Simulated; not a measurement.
CH10AlNO at 12 levels of theory: results, times and hardware

CH10AlNO has 14 atoms, and is taken here as neutral and with spin multiplicity 1. A run at the CCSD(T)/def2-TZVPP level (275 basis functions) finished in 1.7 min, on 8 threads of an Arm Neoverse V1.

Neighbour distances include: Al–O 1.74 Å, Al–N 2.04 Å, Al–H 1.60 Å, O–H 0.95 Å. No bond of normal length joins AlNH6O and CH4, which come within 2.74 Å. The geometry need not be a minimum. Single points, computed with an electronic-structure code. Each one ran with 8 threads of an Arm Neoverse V1.

Method     Basis                       Energy (hartree)  Correlation energy (hartree)  HOMO–LUMO gap (eV)  Wall time  Notes
LDA        def2-TZVPP (275 functions)  −414.18711        –                             –                   0.80 s
PBE-D4     def2-TZVPP (275 functions)  −416.33518        –                             –                   1.1 s
B97M-V     def2-TZVPP (275 functions)  −416.60988        –                             –                   4.7 s
r²SCAN-D4  def2-TZVPP (275 functions)  −416.56886        –                             –                   2.5 s
HF         STO-3G (34 functions)       −409.83530        –                             –                   0.10 s
B3LYP-D4   def2-TZVPP (275 functions)  −416.74454        –                             –                   1.4 s
PBE0-D4    def2-TZVPP (275 functions)  −416.37797        –                             7.01                1.6 s
ωB97M-V    def2-TZVPP (275 functions)  −416.58131        –                             –                   4.8 s
B2PLYP     def2-TZVPP (275 functions)  −416.43799        –                             –                   2.8 s      8 frozen orbitals
MP2        def2-QZVPP (541 functions)  −415.93096        −0.82693                      –                   17 s       8 frozen orbitals
RPA@PBE    def2-TZVPP (275 functions)  −416.34733        −1.30502                      –                   4.9 s      8 frozen orbitals
CCSD(T)    def2-TZVPP (275 functions)  −415.93327        −0.84582                      –                   1.7 min    8 frozen orbitals

With matching settings and hardware, B2PLYP/def2-TZVPP took about 2.4 times as long as PBE-D4/def2-TZVPP, RPA@PBE/def2-TZVPP about 4.2 times and CCSD(T)/def2-TZVPP about 90 times. No ratio to PBE-D4/def2-TZVPP is drawn for MP2/def2-QZVPP, since the runs differ in settings.

The CCSD(T)/def2-TZVPP run was launched with:
    dft run in.yaml --threads 8 --pin off --events-out ev --progress --plain --max-ram 19148MiB

Each time is the wall time of a single run on a host shared with other jobs, which makes it rough. The times of the program are those of a development build of December 2026. Unless noted, its times include a search for a lower state from other starts. Results belong to these settings; their convergence is not shown here.
